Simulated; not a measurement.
# What HF and r²SCAN cost for CH7MgNSi

CH7MgNSi has 11 atoms, and is taken here as neutral and with spin multiplicity 1. A run at the r²SCAN-D4/def2-SVP level (99 basis functions) finished in 2.0 s, on 2 threads of an Arm Neoverse V1. Every run below took under ten seconds.

Neighbour distances: Mg–Si 2.45 Å, Si–C 1.93 Å, N–H 1.01 to 1.02 Å, C–H 1.09 Å. No bond of normal length joins CH3MgSi, NH3 and H, which come within 2.00 Å. Single points, computed with an electronic-structure code. Hardware for each run: 2 threads of an Arm Neoverse V1.

| Method | Basis | Energy (hartree) | Wall time | Notes |
| --- | --- | --- | --- | --- |
| r²SCAN-D4 | def2-SVP (99 functions) | −586.17240 | 2.0 s | no search from other starts |
| HF | STO-3G (35 functions) | −577.64894 | 0.16 s |  |

No ratio is drawn from the two times, since the runs differ in settings.

The r²SCAN-D4/def2-SVP run was launched with `dft run input.yaml --threads 2 --pin off --max-ram 4350MiB --events-out events.jsonl --progress --plain --runs-dir runs`.

Each time is the wall time of a single run on a shared host, where other jobs can slow it. The program was a development build of December 2026, and later builds may differ in speed. Unless noted, its times include a search for a lower state from other starts. Results belong to these settings; their convergence is not shown here.
